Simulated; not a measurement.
# Timings for CBe: PBE, B2PLYP and more

CBe has 2 atoms, and is taken here with a charge of +1 and with spin multiplicity 2. A run at the B2PLYP/def2-QZVPP level (93 basis functions) finished in 13 s, on 1 thread of an Arm Neoverse N1. Every run below took under a minute.

Neighbour distances: Be–C 1.67 Å. Single points, run with an electronic-structure code. Settings: def2-QZVPP (93 functions); unrestricted. Each run used 1 thread of an Arm Neoverse N1.

| Method | Energy (hartree) | Wall time | Notes |
| --- | --- | --- | --- |
| BLYP | −52.27079 | 15 s |  |
| PBE | −52.19257 | 14 s |  |
| B97M-V | −52.29920 | 49 s |  |
| r²SCAN | −52.24996 | 27 s |  |
| HF | −52.01087 | 4.2 s |  |
| B3LYP | −52.28478 | 8.5 s |  |
| PBE0 | −52.20073 | 7.0 s |  |
| ωB97M-V | −52.25331 | 21 s |  |
| B2PLYP | −52.22694 | 13 s | 2 frozen orbitals |

No ratio to PBE is drawn for the higher levels, because of searches for a lower state. ⟨S²⟩ of the unrestricted determinant reaches 1.61, against 0.75 for a pure spin state.

The B2PLYP run was launched with `dft run in.yaml --threads 1 --pin off --events-out ev --progress --plain --max-ram 2393MiB`.

Each time is the wall time of a single run on a host shared with other jobs, which makes it rough. The times of the program are those of a development build of December 2026. Unless noted, its times include a search for a lower state from other starts. Results belong to these settings; their convergence is not shown here.
